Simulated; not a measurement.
# What PBE and HSE06 cost for Ti32O65

The system is a supercell of composition Ti32O65 with a charge of −2 per cell. A run at the HSE06 level (97 atoms, 1×1×1 k mesh) finished in 61 s, on 8 threads of an AMD EPYC 9R45 (Zen 5). Every run below took under five minutes.

Cell: 97 atoms, edges of 11.017, 11.017 and 13.134 Å, angles of 53.4°, 53.4° and 73.2°, 10.54 Å³ per atom. Single points with forces, computed with an electronic-structure code. Settings: no spin polarisation. Each run used 8 threads of an AMD EPYC 9R45 (Zen 5).
- PBE (plane waves to 420 eV with PAW (an earlier set); 1×1×1 shifted mesh): 5.6 s; gap 2.19 eV, largest force 0.104 eV/Å
- r²SCAN (plane waves to 500 eV with PAW (an earlier set); 1×1×1 mesh): 6.2 s; gap 2.47 eV, largest force 0.167 eV/Å
- HSE06 (plane waves to 420 eV with PAW (an earlier set); 1×1×1 mesh): 61 s; gap 3.63 eV, largest force 0.583 eV/Å

No ratio to PBE is drawn for r²SCAN or HSE06, since the runs differ in settings.

The HSE06 run was launched with `dft run input.yaml --threads 8 --pin off --max-ram 19783MiB --backend cpu --events-out ev --progress --plain --runs-dir out`.

Times are wall-clock times, each measured once on a host shared with other jobs, which makes it rough. The program was a development build of December 2026, and later builds may differ in speed. Gaps lie between the cell's highest filled and lowest empty level on the k mesh. The 1×1×1 mesh is coarse, and a denser one would cost more. Results belong to these settings; their convergence is not shown here.
